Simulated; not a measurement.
What PBE and CCSDT(Q) cost for CHGe2

CHGe2 has 4 atoms, and is taken here with a charge of +1 and with spin multiplicity 1. A run at the CCSDT(Q)/cc-pVDZ level (73 basis functions) needed 42 s, on 1 thread of an Arm Neoverse V1. Every run below took under five minutes.

Neighbour distances: Ge–C 1.78 to 1.79 Å, Ge–H 1.58 Å. Single points, run with an electronic-structure code.

Method         Basis                   Energy (hartree)  Correlation energy (hartree)  Wall time  Hardware                   Notes
PBE            cc-pVDZ (73 functions)  −4191.56727       –                             12 s       1 thread, Arm Neoverse V1  unrestricted
B97M-V         cc-pVDZ (73 functions)  −4191.45633       –                             69 s       1 thread, Arm Neoverse V1  unrestricted
r²SCAN         cc-pVDZ (73 functions)  −4192.18688       –                             42 s       1 thread, Arm Neoverse V1  unrestricted; also forces
HF             cc-pVDZ (73 functions)  −4188.74881       –                             20 s       1 thread, Arm Neoverse V1  unrestricted
B3LYP          cc-pVDZ (73 functions)  −4192.33163       –                             14 s       1 thread, Arm Neoverse V1  unrestricted
PBE0           cc-pVDZ (73 functions)  −4191.66209       –                             15 s       1 thread, Arm Neoverse V1  unrestricted; also forces
r²SCANh        cc-pVDZ (73 functions)  −4192.16740       –                             62 s       1 thread, Arm Neoverse V1  unrestricted
B2PLYP         cc-pVDZ (73 functions)  −4191.36439       –                             34 s       1 thread, Arm Neoverse V1  29 frozen orbitals; unrestricted
RPA@PBE        cc-pVDZ (73 functions)  −4189.14624       −0.48203                      21 s       1 thread, Arm Neoverse V1  29 frozen orbitals; unrestricted
MRCISD+Q(8,8)  cc-pVDZ (73 functions)  −4189.03793       –                             21 s       1 thread, Arm Neoverse V1  frozen core
CCSD(T)        cc-pVDZ (73 functions)  −4189.03824       −0.32120                      11 s       1 thread, Arm Neoverse V1  29 frozen orbitals; also forces
CCSDT          6-31G (69 functions)    −4188.32330       −0.23251                      3.6 min    1 thread, Arm Neoverse N1  29 frozen orbitals; also forces
CCSDT(Q)       cc-pVDZ (73 functions)  −4189.04219       −0.32514                      42 s       1 thread, Arm Neoverse V1  29 frozen orbitals

At the same numerical settings on the same kind of machine, CCSDT(Q)/cc-pVDZ took about 2.0 times as long as MRCISD+Q(8,8)/cc-pVDZ. No ratio to MRCISD+Q(8,8)/cc-pVDZ is drawn for CCSD(T)/cc-pVDZ or CCSDT/6-31G, since the runs differ in hardware or settings. ⟨S²⟩ of the unrestricted determinant reaches 0.93, against 0.00 for a pure spin state. CCSDT(Q)/cc-pVDZ lies 3.95 millihartree below CCSD(T)/cc-pVDZ. The T1 diagnostic reaches 0.058, so coupled cluster is less dependable here than usual.

The CCSDT(Q)/cc-pVDZ run was launched with:
    dft run in.yaml --threads 1 --pin off --events-out ev --progress --plain --max-ram 2393MiB

Each time is the wall time of a single run on a shared host, where other jobs can slow it. The times of the program are those of a development build of December 2026. Unless noted, its times include a search for a lower state from other starts. The results hold for the settings shown, and need not be converged.
